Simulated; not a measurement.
# Timings for CH6ClGeN: PBE, CCSD(T) and more

CH6ClGeN (SMILES [NH2][GeH2][CH2]Cl) has 10 atoms, and is taken here as neutral and with spin multiplicity 1. A run at the CCSD(T)/def2-TZVPP level (236 basis functions) took 2.6 min, on 4 threads of an Arm Neoverse V1. Every run below took under five minutes.

Neighbour distances include: Ge–N 1.83 Å, Ge–C 1.98 Å, C–Cl 1.78 Å, Ge–H 1.53 to 1.54 Å. Single points, computed with an electronic-structure code. Each run used 4 threads of an Arm Neoverse V1.

| Method | Basis | Energy (hartree) | Correlation energy (hartree) | HOMO–LUMO gap (eV) | Dipole (D) | Wall time | Notes |
| --- | --- | --- | --- | --- | --- | --- | --- |
| PBE-D4 | def2-TZVPP (236 functions) | −2633.10922 | – | 5.30 | 1.48 | 2.5 s | also forces |
| r²SCAN-D4 | def2-TZVPP (236 functions) | −2633.63934 | – | 5.92 | 1.57 | 5.5 s | also forces |
| B3LYP-D4 | def2-TZVPP (236 functions) | −2633.81238 | – | 7.18 | 1.56 | 4.8 s | also forces |
| PBE0-D4 | def2-TZVPP (236 functions) | −2633.21256 | – | 7.69 | – | 3.2 s |  |
| ωB97X-V | def2-TZVPP (236 functions) | −2633.44856 | – | 12.16 | – | 7.5 s |  |
| B2PLYP | def2-TZVPP (236 functions) | −2633.15162 | – | – | – | 5.5 s | 16 frozen orbitals |
| MP2 | def2-QZVPP (453 functions) | −2631.95188 | −1.15421 | – | – | 22 s | 16 frozen orbitals |
| CCSD(T) | def2-TZVPP (236 functions) | −2631.65686 | −0.91873 | – | – | 2.6 min | 16 frozen orbitals |

With matching settings and hardware, r²SCAN-D4/def2-TZVPP took about 2.2 times as long as PBE-D4/def2-TZVPP, and B3LYP-D4/def2-TZVPP about 1.9 times. No ratio to PBE-D4/def2-TZVPP is drawn for the other higher levels, since the runs differ in settings.

The CCSD(T)/def2-TZVPP run was launched with `dft run in.yaml --threads 4 --pin off --events-out ev --progress --plain --max-ram 10444MiB`.

Each time is the wall time of a single run on a shared host, where other jobs can slow it. The program was a development build of December 2026, and later builds may differ in speed. Unless noted, its times include a search for a lower state from other starts. The results hold for the settings shown, and need not be converged.
